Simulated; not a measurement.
# C8H18O2Sn: results and run times by method

C8H18O2Sn has 29 atoms, and is taken here as neutral and with spin multiplicity 3, which need not be its ground state. A run at the PBE0-D4/def2-SVP level (256 basis functions) finished in 39 s, on 4 threads of an Arm Neoverse V1. Every run below took under five minutes.

Neighbour distances include: Sn–O 2.15 Å, Sn–C 2.18 to 2.19 Å, C–O 1.24 to 1.31 Å, C–C 1.51 to 1.53 Å. Single points, run with an electronic-structure code. Settings: def2-SVP (256 functions); unrestricted; no search from other starts; core potential. Each run used 4 threads of an Arm Neoverse V1.
- PBE-D4 (started from an earlier run): 32 s; energy −679.36587 hartree
- r²SCAN-D4 (started from an earlier run): 71 s; energy −679.74423 hartree
- PBE0-D4: 39 s; energy −679.40611 hartree

No ratio to PBE-D4 is drawn for r²SCAN-D4 or PBE0-D4, because of different settings or a start from an earlier run.

The PBE0-D4 run was launched with `dft run in.yaml --threads 4 --pin off --events-out ev --progress --plain --max-ram 6963MiB`.

Times are wall-clock times, each measured once on a shared host, where other jobs can slow it. The program was a development build of December 2026, and later builds may differ in speed. The results hold for the settings shown, and need not be converged.
